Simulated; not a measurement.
# Ca3Ti at 2 levels of theory: results, times and hardware

The system is a crystal of composition Ca3Ti. A relaxation of cell and atoms at the r²SCAN level (4 atoms, 4×4×4 k mesh) needed 79 s, on 1 thread of an AMD EPYC (Zen 3). Every run below took under five minutes.

Starting cell: 4 atoms, space group Pm-3m, edges of 4.594 Å, angles of 90°, 24.23 Å³ per atom. Relaxations of cell and atoms, computed with an electronic-structure code. Settings: a 4×4×4 k mesh; no spin polarisation. Hardware for each run: 1 thread of an AMD EPYC (Zen 3).

| Method | Basis | Relaxed volume (Å³/atom) | Gap (eV) | Wall time |
| --- | --- | --- | --- | --- |
| PBE | PAW, 420 eV | 32.89 | none | 20 s |
| r²SCAN | PAW, 500 eV | 33.80 | none | 79 s |

No ratio is drawn from the two times, since the runs differ in settings.

The r²SCAN run was launched with `dft run input.yaml --threads 1 --pin off --max-ram 2560MiB --backend cpu --events-out ev --progress --plain --runs-dir out`.

Each time is the wall time of a single run on a shared host, where other jobs can slow it. The program was a development build of December 2026, and later builds may differ in speed. Results belong to these settings; their convergence is not shown here.
